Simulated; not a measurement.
# How long does ωB97M-V take for CH2AlFTe?

CH2AlFTe has 6 atoms, and is taken here with a charge of −1 and with spin multiplicity 2. A run at the ωB97M-V/def2-TZVPP level (182 basis functions) needed 70 s, on 2 threads of an Arm Neoverse V1. Every run below took under five minutes.

Neighbour distances include: Al–Te 2.44 Å, C–Te 2.29 Å, Al–C 1.94 Å, C–F 1.37 Å. Single points, run with an electronic-structure code. Settings: core potential. Each one ran with 2 threads of an Arm Neoverse V1.
- LDA (def2-SVPD, 118 functions; unrestricted; also forces): 4.1 s; energy −646.98862 hartree
- wPBEh (def2-mTZVPP, 111 functions; restricted open-shell; density fitting; also forces): 7.5 s; energy −649.43082 hartree
- ωB97M-V (def2-TZVPP, 182 functions; unrestricted): 70 s; energy −649.56859 hartree

No ratio to LDA/def2-SVPD is drawn for ωB97M-V/def2-TZVPP, since the runs differ in settings.

The ωB97M-V/def2-TZVPP run was launched with `dft run in.yaml --threads 2 --pin off --events-out ev --progress --plain --max-ram 4352MiB`.

Times are wall-clock times, each measured once on a shared host, where other jobs can slow it. The program was a development build of December 2026, and later builds may differ in speed. Unless noted, its times include a search for a lower state from other starts. Results belong to these settings; their convergence is not shown here.
